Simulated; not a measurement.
# What PBE and CCSD(T) cost for Ga3H2

Ga3H2 has 5 atoms, and is taken here as neutral and with spin multiplicity 4, which need not be its ground state. A run at the CCSD(T)/def2-SVP level (106 basis functions) finished in 17 s, on 4 threads of an Arm Neoverse V2, building on an earlier run. Every run below took under a minute.

Neighbour distances: Ga–Ga 2.34 to 2.69 Å, Ga–H 1.56 Å. Single points, run with an electronic-structure code. Settings: unrestricted; no search from other starts; started from an earlier run. Each run used 4 threads of an Arm Neoverse V2.

| Method | Basis | Energy (hartree) | Correlation energy (hartree) | Wall time | Notes |
| --- | --- | --- | --- | --- | --- |
| LDA | def2-TZVP (156 functions) | −5766.61801 | – | 1.1 s |  |
| PBE-D4 | def2-TZVP (156 functions) | −5774.84380 | – | 2.3 s |  |
| r²SCAN-D4 | def2-TZVP (156 functions) | −5775.68197 | – | 6.5 s |  |
| HF | def2-TZVP (156 functions) | −5770.86769 | – | 2.4 s |  |
| B3LYP-D4 | def2-TZVP (156 functions) | −5775.86867 | – | 4.1 s |  |
| PBE0-D4 | def2-TZVP (156 functions) | −5774.95597 | – | 4.5 s |  |
| r²SCAN0-D4 | def2-TZVP (156 functions) | −5775.60211 | – | 8.5 s |  |
| PBE-QIDH | def2-TZVP (156 functions) | −5773.92322 | – | 5.5 s | 27 frozen orbitals |
| MP2 | def2-TZVP (156 functions) | −5771.49146 | −0.62377 | 2.9 s | 27 frozen orbitals |
| RPA@PBE | def2-TZVP (156 functions) | −5771.76834 | −0.98524 | 3.5 s | 27 frozen orbitals |
| CCSD(T) | def2-SVP (106 functions) | −5770.73458 | −0.61525 | 17 s | 27 frozen orbitals |

No ratio to PBE-D4/def2-TZVP is drawn for the higher levels, because of different settings or a start from an earlier run.

The CCSD(T)/def2-SVP run was launched with `dft run in.yaml --threads 4 --pin off --events-out ev --progress --plain --max-ram 3916MiB`.

Times are wall-clock times, each measured once on a shared host, where other jobs can slow it. The program was a development build of December 2026, and later builds may differ in speed. The results hold for the settings shown, and need not be converged.
